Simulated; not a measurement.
# Al32GeP31: results and run times by method

The system is a supercell of composition Al32GeP31 with a charge of +1 per cell. A run at the HSE06 level (64 atoms, 1×1×1 shifted k mesh) finished in 11 s, on one NVIDIA GB200 GPU and 8 threads of an Arm Neoverse V2. Every run below took under a minute.

Cell: 64 atoms, edges of 10.940 Å, angles of 90°, 20.46 Å³ per atom. Single point with forces, populations and analysis of states, computed with an electronic-structure code. Settings: plane waves to 420 eV with PAW; a 1×1×1 shifted k mesh; no spin polarisation; symmetry off. HSE06 took 11 s on one NVIDIA GB200 GPU and 8 threads of an Arm Neoverse V2. Result: gap 0.57 eV, largest force 0.377 eV/Å.

Starting cell: 64 atoms, edges of 10.940 Å, angles of 90°, 20.46 Å³ per atom. Its atoms' positions may differ from those above. Relaxation of the atoms, computed with an electronic-structure code. Further output: populations. Settings: plane waves to 420 eV with PAW; a 1×1×1 shifted k mesh; no spin polarisation; symmetry off. PBEsol took 6.6 s on one NVIDIA GB200 GPU and 8 threads of an Arm Neoverse V2. Result: gap 0.17 eV.

The HSE06 run was launched with `dft run in.yaml --threads 8 --pin off --max-ram 118750MiB --runs-dir r --events-out ev --progress --plain --backend cuda --devices 0, --max-vram 170GiB`.

Times are wall-clock times, each measured once on a host shared with other jobs, which makes it rough. Other jobs may have used the GPU too. The times of the program are those of a development build of December 2026. Gaps lie between the cell's highest filled and lowest empty level on the k mesh. The results hold for the settings shown, and need not be converged.
